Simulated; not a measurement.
Timings for BeSiH3OF: HF and r²SCAN

BeSiH3OF has 7 atoms, and is taken here as neutral and with spin multiplicity 1. A run at the r²SCAN-D4/def2-SVP level (70 basis functions) finished in 0.94 s, on 2 threads of an Intel Xeon at 2.7 GHz.

Neighbour distances include: Si–F 1.59 Å, Si–O 1.51 Å, Be–Si 2.48 Å, Be–O 1.78 Å. Single points, run with an electronic-structure code. Each one ran with 2 threads of an Intel Xeon at 2.7 GHz.

Method     Basis                    Energy (hartree)  Wall time  Notes
r²SCAN-D4  def2-SVP (70 functions)  −480.78995        0.94 s     no search from other starts
HF         STO-3G (27 functions)    −473.64462        0.14 s

No cost ratio is given, since the runs differ in settings.

The r²SCAN-D4/def2-SVP run was launched with:
    dft run input.yaml --threads 2 --pin off --max-ram 4350MiB --events-out events.jsonl --progress --plain --runs-dir runs

Each time is the wall time of a single run on a shared host, where other jobs can slow it. The program was a development build of December 2026, and later builds may differ in speed. Unless noted, its times include a search for a lower state from other starts. The results hold for the settings shown, and need not be converged.
